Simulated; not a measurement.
# The cost of calculations on InC63

The system is a supercell of composition InC63 with a charge of +1 per cell. A run at the HSE06 level (64 atoms, 1×1×1 shifted k mesh) took 9.8 s, on one NVIDIA GB200 GPU and 8 threads of an Arm Neoverse V2. Every run below took under a minute.

Cell: 64 atoms, edges of 7.108 Å, angles of 90°, 5.61 Å³ per atom. Single point with forces, populations and analysis of states, run with an electronic-structure code. Settings: plane waves to 420 eV with PAW; a 1×1×1 shifted k mesh; spin-polarised; symmetry off. HSE06 took 9.8 s on one NVIDIA GB200 GPU and 8 threads of an Arm Neoverse V2. Result: largest force 0.202 eV/Å.

At one k point in this cell, the results of HSE06 may be off.

Starting cell: 64 atoms, edges of 7.108 Å, angles of 90°, 5.61 Å³ per atom. Its atoms' positions may differ from those above. Relaxation of the atoms, computed with an electronic-structure code. Further output: populations. Settings: plane waves to 420 eV with PAW; a 1×1×1 shifted k mesh; no spin polarisation; symmetry off. PBEsol took 26 s on 7 threads of an Arm Neoverse V2. Result: no gap.

The HSE06 run was launched with `dft run in.yaml --threads 8 --pin off --max-ram 118750MiB --runs-dir r --events-out ev --progress --plain --backend cuda --devices 0, --max-vram 170GiB`.

Times are wall-clock times, each measured once on a host shared with other jobs, which makes it rough. Other jobs may have used the GPU too. The times of the program are those of a development build of December 2026. With spin, its times can include a search for a lower state. The 1×1×1 mesh is coarse, and a denser one would cost more. Results belong to these settings; their convergence is not shown here.
